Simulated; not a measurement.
# Sn24O47F at 2 levels of theory: results, times and hardware

The system is a supercell of composition Sn24O47F with a charge of −1 per cell. A run at the HSE06 level (72 atoms, 1×1×1 shifted k mesh) took 18 s, on one NVIDIA GB200 GPU and 8 threads of an Arm Neoverse V2. Every run below took under a minute.

Cell: 72 atoms, edges of 9.538, 9.538 and 9.636 Å, angles of 90°, 12.18 Å³ per atom. Single point with forces, populations and analysis of states, run with an electronic-structure code. Settings: plane waves to 420 eV with PAW; a 1×1×1 shifted k mesh; no spin polarisation; symmetry off. HSE06 took 18 s on one NVIDIA GB200 GPU and 8 threads of an Arm Neoverse V2. Result: gap 1.72 eV, largest force 0.114 eV/Å.

At one k point in this cell, the results of HSE06 may be off.

Starting cell: 72 atoms, edges of 9.538, 9.538 and 9.636 Å, angles of 90°, 12.18 Å³ per atom. Its atoms' positions may differ from those above. Relaxation of the atoms, run with an electronic-structure code. Further output: populations. Settings: plane waves to 420 eV with PAW; a 1×1×1 shifted k mesh; no spin polarisation; symmetry off. PBEsol took 4.6 s on one NVIDIA GB200 GPU and 8 threads of an Arm Neoverse V2. Result: gap 1.42 eV.

The HSE06 run was launched with `dft run in.yaml --threads 8 --pin off --max-ram 118750MiB --runs-dir r --events-out ev --progress --plain --backend cuda --devices 0, --max-vram 170GiB`.

Times are wall-clock times, each measured once on a shared host, where other jobs can slow it. Other jobs may have used the GPU too. The program was a development build of December 2026, and later builds may differ in speed. Gaps lie between the cell's highest filled and lowest empty level on the k mesh. The results hold for the settings shown, and need not be converged.
